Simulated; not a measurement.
# GeSiHO: results and run times by method

GeSiHO (SMILES [O][SiH]=[Ge]) has 4 atoms, and is taken here as neutral and with spin multiplicity 2. A geometry optimisation at the PBE0/def2-TZVP level (122 basis functions) took 1.7 min, on 1 thread of an Intel Xeon Platinum 8259CL (Cascade Lake).

Neighbour distances: Ge–Si 2.35 Å, Si–O 1.52 Å, Si–H 1.48 Å. Single points, run with an electronic-structure code. Settings: unrestricted. Hardware for each run: 1 thread of an Intel Xeon 6975P-C (Granite Rapids).

| Method | Basis | Energy (hartree) | Wall time | Notes |
| --- | --- | --- | --- | --- |
| r²SCAN-D4 | def2-SVP (69 functions) | −2441.77721 | 2.5 s | no search from other starts |
| HF | STO-3G (33 functions) | −2411.64926 | 1.9 s |  |

No cost ratio is given, since the runs differ in settings. ⟨S²⟩ of the unrestricted determinant reaches 1.25, against 0.75 for a pure spin state.

Neighbour distances at the start: Ge–Si 2.35 Å, Si–O 1.52 Å, Si–H 1.48 Å. Geometry optimisation, computed with an electronic-structure code. Settings: def2-TZVP (122 functions); unrestricted. PBE0 took 1.7 min on 1 thread of an Intel Xeon Platinum 8259CL (Cascade Lake). Result: energy −2441.86536 hartree, dipole 1.51 D.

The PBE0/def2-TZVP run was launched with `dft run in.yaml --threads 1 --pin off --events-out ev --progress --plain --max-ram 2176MiB`.

Times are wall-clock times, each measured once on a host shared with other jobs, which makes it rough. The program was a development build of December 2026, and later builds may differ in speed. Unless noted, its times include a search for a lower state from other starts. Results belong to these settings; their convergence is not shown here.
